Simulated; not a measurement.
What PBE and CCSD(T) cost for C3H9BS

C3H9BS (SMILES CCCBS) has 14 atoms, and is taken here as neutral and with spin multiplicity 1. A run at the CCSD(T)/def2-TZVPP level (292 basis functions) finished in 4.0 min, on 4 threads of an Arm Neoverse V1.

Neighbour distances include: B–S 1.78 Å, C–C 1.52 Å, B–C 1.56 Å, S–H 1.35 Å. Single points, computed with an electronic-structure code. Hardware for each run: 4 threads of an Arm Neoverse V1.

Method     Basis                       Energy (hartree)  Correlation energy (hartree)  HOMO–LUMO gap (eV)  Dipole (D)  Wall time  Notes
PBE-D4     def2-TZVPP (292 functions)  −542.49125        –                             5.20                1.43        3.2 s      also forces
r²SCAN-D4  def2-TZVPP (292 functions)  −542.75281        –                             5.78                1.51        6.0 s      also forces
B3LYP-D4   def2-TZVPP (292 functions)  −542.92097        –                             6.89                1.41        6.0 s      also forces
PBE0-D4    def2-TZVPP (292 functions)  −542.55610        –                             7.33                –           3.6 s
ωB97X-V    def2-TZVPP (292 functions)  −542.77483        –                             11.86               –           9.5 s
B2PLYP     def2-TZVPP (292 functions)  −542.59879        –                             –                   –           7.0 s      9 frozen orbitals
MP2        def2-QZVPP (568 functions)  −542.03761        −0.86652                      –                   –           34 s       9 frozen orbitals
CCSD(T)    def2-TZVPP (292 functions)  −542.06403        −0.91081                      –                   –           4.0 min    9 frozen orbitals

On like hardware and at like settings, r²SCAN-D4/def2-TZVPP took about 1.9 times as long as PBE-D4/def2-TZVPP, and B3LYP-D4/def2-TZVPP about 1.9 times. No ratio to PBE-D4/def2-TZVPP is drawn for the other higher levels, since the runs differ in settings.

The CCSD(T)/def2-TZVPP run was launched with:
    dft run in.yaml --threads 4 --pin off --events-out ev --progress --plain --max-ram 10444MiB

Each time is the wall time of a single run on a host shared with other jobs, which makes it rough. The times of the program are those of a development build of December 2026. Unless noted, its times include a search for a lower state from other starts. Results belong to these settings; their convergence is not shown here.
